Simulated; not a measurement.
# The cost of calculations on Al47PN48

The system is a supercell of composition Al47PN48 with a charge of +2 per cell. A run at the HSE06 level (96 atoms, 1×1×1 shifted k mesh) finished in 11 s, on one NVIDIA H100 GPU and 4 threads of an AMD EPYC 7R13 (Zen 3), building on an earlier run. Every run below took under a minute.

Cell: 96 atoms, edges of 10.842, 10.842 and 10.035 Å, angles of 90°, 90° and 120°, 10.64 Å³ per atom. Single points with forces, computed with an electronic-structure code. Settings: no spin polarisation. Each one ran with one NVIDIA H100 GPU and 4 threads of an AMD EPYC 7R13 (Zen 3).
- PBE (plane waves to 420 eV with PAW (an earlier set); 2×2×2 shifted mesh; started from an earlier run; also populations and analysis of states): 6.8 s; gap 4.59 eV, largest force 0.019 eV/Å
- r²SCAN (plane waves to 500 eV with PAW (an earlier set); 1×1×1 shifted mesh): 2.6 s; gap 5.57 eV, largest force 0.157 eV/Å
- HSE06 (plane waves to 420 eV with PAW (an earlier set); 1×1×1 shifted mesh; started from an earlier run; also populations and analysis of states): 11 s; gap 6.35 eV, largest force 0.300 eV/Å

No ratio to PBE is drawn for r²SCAN or HSE06, since the runs differ in settings.

Each time is the wall time of a single run on a host shared with other jobs, which makes it rough. Other jobs may have used the GPU too. The program was a development build of December 2026, and later builds may differ in speed. Gaps lie between the cell's highest filled and lowest empty level on the k mesh. Results belong to these settings; their convergence is not shown here.
